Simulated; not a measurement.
# AlNH5S: results and run times by method

AlNH5S has 8 atoms, and is taken here with a charge of +1 and with spin multiplicity 1. A run at the CCSD(T)/def2-TZVPP level (185 basis functions) took 28 s, on 2 threads of an Arm Neoverse V1. Every run below took under a minute.

Neighbour distances include: Al–S 2.41 Å, Al–N 1.73 Å, S–H 1.35 Å, Al–H 1.55 Å. Single points, run with an electronic-structure code. Settings: def2-TZVPP (185 functions). Each run used 2 threads of an Arm Neoverse V1.

| Method | Energy (hartree) | Correlation energy (hartree) | HOMO–LUMO gap (eV) | Wall time | Notes |
| --- | --- | --- | --- | --- | --- |
| PBE-D4 | −697.83419 | – | – | 1.9 s |  |
| r²SCAN-D4 | −698.12677 | – | – | 4.1 s |  |
| B3LYP-D4 | −698.26622 | – | – | 2.7 s |  |
| PBE0-D4 | −697.89488 | – | 6.68 | 2.5 s |  |
| ωB97M-V | −698.14223 | – | – | 8.0 s |  |
| CCSD(T) | −697.19689 | −0.52934 | – | 28 s | 11 frozen orbitals |

On like hardware and at like settings, r²SCAN-D4 took about 2.1 times as long as PBE-D4, ωB97M-V about 4.2 times and CCSD(T) about 15 times.

The CCSD(T) run was launched with `dft run in.yaml --threads 2 --pin off --events-out ev --progress --plain --max-ram 4352MiB`.

Each time is the wall time of a single run on a host shared with other jobs, which makes it rough. The program was a development build of December 2026, and later builds may differ in speed. Unless noted, its times include a search for a lower state from other starts. The results hold for the settings shown, and need not be converged.
